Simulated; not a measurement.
# C2H9BTe at 3 levels of theory: results, times and hardware

C2H9BTe has 13 atoms, and is taken here with a charge of +1 and with spin multiplicity 2. A run at the PBE0-D4/def2-TZVP level (197 basis functions) took 4.8 s, on 4 threads of an Arm Neoverse V2, building on an earlier run. Every run below took under ten seconds.

Neighbour distances: C–Te 2.16 Å, B–Te 2.32 Å, C–H 1.10 Å, B–H 1.22 Å. Single points, computed with an electronic-structure code. Settings: def2-TZVP (197 functions); unrestricted; no search from other starts; core potential; started from an earlier run. Each one ran with 4 threads of an Arm Neoverse V2.
- PBE-D4: 3.0 s; energy −374.02164 hartree
- r²SCAN-D4: 6.5 s; energy −374.22090 hartree
- PBE0-D4: 4.8 s; energy −374.05979 hartree

No ratio to PBE-D4 is drawn for r²SCAN-D4 or PBE0-D4, because of a start from an earlier run.

The PBE0-D4 run was launched with `dft run in.yaml --threads 4 --pin off --events-out ev --progress --plain --max-ram 3916MiB`.

Times are wall-clock times, each measured once on a shared host, where other jobs can slow it. The program was a development build of December 2026, and later builds may differ in speed. The results hold for the settings shown, and need not be converged.
